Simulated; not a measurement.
# Timings for B4N3: PBE, CCSD(T) and more

B4N3 has 7 atoms, and is taken here as neutral and with spin multiplicity 2. A run at the CCSD(T)/def2-SVP level (98 basis functions) needed 8.0 s, on 4 threads of an AMD EPYC 9R45 (Zen 5), building on an earlier run. Every run below took under a minute.

Neighbour distances: B–N 1.27 to 1.45 Å. Single points, computed with an electronic-structure code. Settings: unrestricted; no search from other starts; started from an earlier run. Each one ran with 4 threads of an AMD EPYC 9R45 (Zen 5).

| Method | Basis | Energy (hartree) | Correlation energy (hartree) | Dipole (D) | Wall time | Notes |
| --- | --- | --- | --- | --- | --- | --- |
| PBE-D4 | def2-TZVP (217 functions) | −263.23462 | – | 3.55 | 2.9 s | also forces |
| r²SCAN-D4 | def2-TZVP (217 functions) | −263.41949 | – | – | 9.5 s |  |
| PBE0-D4 | def2-TZVP (217 functions) | −263.24496 | – | – | 4.1 s |  |
| r²SCAN0-D4 | def2-TZVP (217 functions) | −263.38638 | – | – | 8.0 s |  |
| ωB97M-V | def2-TZVP (217 functions) | −263.51480 | – | – | 10 s |  |
| CCSD(T) | def2-SVP (98 functions) | −262.54238 | −0.76851 | – | 8.0 s | 7 frozen orbitals |

No ratio to PBE-D4/def2-TZVP is drawn for the higher levels, since the runs differ in settings. ⟨S²⟩ of the unrestricted determinant reaches 1.44, against 0.75 for a pure spin state. The T1 diagnostic reaches 0.070, so coupled cluster is less dependable here than usual.

The CCSD(T)/def2-SVP run was launched with `dft run in.yaml --threads 4 --pin off --events-out ev --progress --plain --max-ram 4787MiB`.

Times are wall-clock times, each measured once on a shared host, where other jobs can slow it. The times of the program are those of a development build of December 2026. The results hold for the settings shown, and need not be converged.
